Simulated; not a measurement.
# KMnF3: results and run times by method

The system is a crystal of composition KMnF3. A run at the r²SCAN level (10 atoms, 6×6×6 k mesh) finished in 82 s, on 2 threads of an Intel Xeon at 2.5 GHz (Skylake/Cascade Lake), building on an earlier run. Every run below took under five minutes.

Cell: 10 atoms, space group Imma, edges of 5.897 Å, angles of 120.1°, 90.3° and 119.6°, 14.54 Å³ per atom. Single points with forces and populations, run with an electronic-structure code. Settings: spin-polarised.

| Method | Basis | k mesh | Gap (eV) | Pressure (GPa) | Largest force (eV/Å) | Net moment (μB) | Wall time | Hardware | Notes |
| --- | --- | --- | --- | --- | --- | --- | --- | --- | --- |
| PBEsol | PAW, 420 eV | 4×4×4 | 1.18 | −0.2 | 0.006 | 10.00 | 31 s | 1 thread, Arm Neoverse V2 | also stress |
| r²SCAN | PAW, 500 eV | 6×6×6 | 2.14 | – | 0.008 | 10.00 | 82 s | 2 threads, Intel Xeon at 2.5 GHz (Skylake/Cascade Lake) | started from an earlier run; also DOS and fields on a grid |

No cost ratio is given, since the runs differ in hardware and settings.

The r²SCAN run was launched with `dft run input.yaml --threads 2 --pin off --max-ram 4096MiB --backend cpu --events-out ev --progress --plain --runs-dir out`.

Each time is the wall time of a single run on a host shared with other jobs, which makes it rough. The program was a development build of December 2026, and later builds may differ in speed. With spin, its times can include a search for a lower state. Gaps are read on the k mesh, which can miss the band edges. The results hold for the settings shown, and need not be converged.
